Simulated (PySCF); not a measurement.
Timings for C5H5Br2Eu: HF and CAM-B3LYP

C5H5Br2Eu has 13 atoms, and is taken here with a charge of −1 and with spin multiplicity 1. A run at the CAM-B3LYP level (190 basis functions) needed 55 s in PySCF, on 4 threads of an Intel Xeon at 2.5 GHz (Skylake/Cascade Lake), building on an earlier run. Every run below took under a minute.

Neighbour distances: Eu–Br 2.90 Å, Eu–C 2.88 to 2.89 Å, C–C 1.41 to 1.42 Å, C–H 1.09 Å. Single points with forces, run with PySCF 2.14.0. Settings: Eu lcecp-0-SVP with ECP53, C def2-SVP, H def2-SVP, Br def2-SVP (190 functions); density fitting; 7 f electrons in the core, outside the multiplicity; started from an earlier run. Each one ran with 4 threads of an Intel Xeon at 2.5 GHz (Skylake/Cascade Lake).

Method     Energy (hartree)  HOMO–LUMO gap (eV)  Wall time
HF         −5365.58217       9.07                24 s
CAM-B3LYP  −5370.84500       7.11                55 s

No ratio is drawn from the two times, because of a start from an earlier run.

The CAM-B3LYP run was launched with:
    OMP_NUM_THREADS=4 python run.py

Times are wall-clock times, each measured once on a shared host, where other jobs can slow it. Results belong to these settings; their convergence is not shown here.
